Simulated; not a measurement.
# AlSiH2OCl at 6 levels of theory: results, times and hardware

AlSiH2OCl (SMILES O=[SiH][AlH][Cl]) has 6 atoms, and is taken here as neutral and with spin multiplicity 1. A run at the CCSD(T)/def2-TZVPP level (185 basis functions) finished in 69 s, on 2 threads of an Arm Neoverse N1. Every run below took under five minutes.

Neighbour distances include: Al–Cl 2.08 Å, Al–Si 2.48 Å, Si–O 1.52 Å, Si–H 1.50 Å. Single points, computed with an electronic-structure code. Settings: def2-TZVPP (185 functions). Each one ran with 2 threads of an Arm Neoverse N1.

| Method | Energy (hartree) | Correlation energy (hartree) | HOMO–LUMO gap (eV) | Wall time | Notes |
| --- | --- | --- | --- | --- | --- |
| PBE-D4 | −1068.12480 | – | – | 3.2 s |  |
| r²SCAN-D4 | −1068.55110 | – | – | 7.5 s |  |
| B3LYP-D4 | −1068.73877 | – | – | 4.4 s |  |
| PBE0-D4 | −1068.20307 | – | 4.20 | 5.0 s |  |
| ωB97M-V | −1068.58883 | – | – | 14 s |  |
| CCSD(T) | −1067.17110 | −0.67206 | – | 69 s | 16 frozen orbitals |

At the same numerical settings on the same kind of machine, r²SCAN-D4 took about 2.3 times as long as PBE-D4, ωB97M-V about 4.4 times and CCSD(T) about 21 times.

The CCSD(T) run was launched with `dft run in.yaml --threads 2 --pin off --events-out ev --progress --plain --max-ram 4352MiB`.

Times are wall-clock times, each measured once on a shared host, where other jobs can slow it. The program was a development build of December 2026, and later builds may differ in speed. Unless noted, its times include a search for a lower state from other starts. The results hold for the settings shown, and need not be converged.
